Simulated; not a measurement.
# How long does CCSD(T) take for CHCuSi?

CHCuSi (SMILES [CH]1=[Si+][Cu-]1) has 4 atoms, and is taken here as neutral and with spin multiplicity 1. A run at the CCSD(T)/def2-TZVPP level (151 basis functions) took 33 s, on 1 thread of an Arm Neoverse V2. Every run below took under a minute.

Neighbour distances: Cu–Si 2.33 Å, Cu–C 1.90 Å, Si–C 1.70 Å, C–H 1.10 Å. Single points, computed with an electronic-structure code. Hardware for each run: 1 thread of an Arm Neoverse V2.

| Method | Basis | Energy (hartree) | Correlation energy (hartree) | HOMO–LUMO gap (eV) | Dipole (D) | Wall time | Notes |
| --- | --- | --- | --- | --- | --- | --- | --- |
| PBE0 | def2-TZVPD (137 functions) | −1968.25417 | – | 3.87 | 3.05 | 5.1 s | also forces |
| CCSD(T) | def2-TZVPP (151 functions) | −1967.32156 | −1.08435 | – | – | 33 s | 11 frozen orbitals |

No cost ratio is given, since the runs differ in settings.

Another geometry was used too. Neighbour distances: Cu–Si 2.34 Å, Cu–C 1.94 Å, Si–C 1.73 Å, C–H 1.07 Å. Single point, run with an electronic-structure code. Settings: def2-SVP (68 functions); no search from other starts. r²SCAN-D4 took 1.6 s on 1 thread of an Arm Neoverse V2. Result: energy −1968.21772 hartree.

The CCSD(T)/def2-TZVPP run was launched with `dft run input.yaml --threads 1 --pin off --max-ram 2610MiB --events-out events.jsonl --progress --plain --runs-dir runs`.

Each time is the wall time of a single run on a host shared with other jobs, which makes it rough. The times of the program are those of a development build of December 2026. Unless noted, its times include a search for a lower state from other starts. The results hold for the settings shown, and need not be converged.
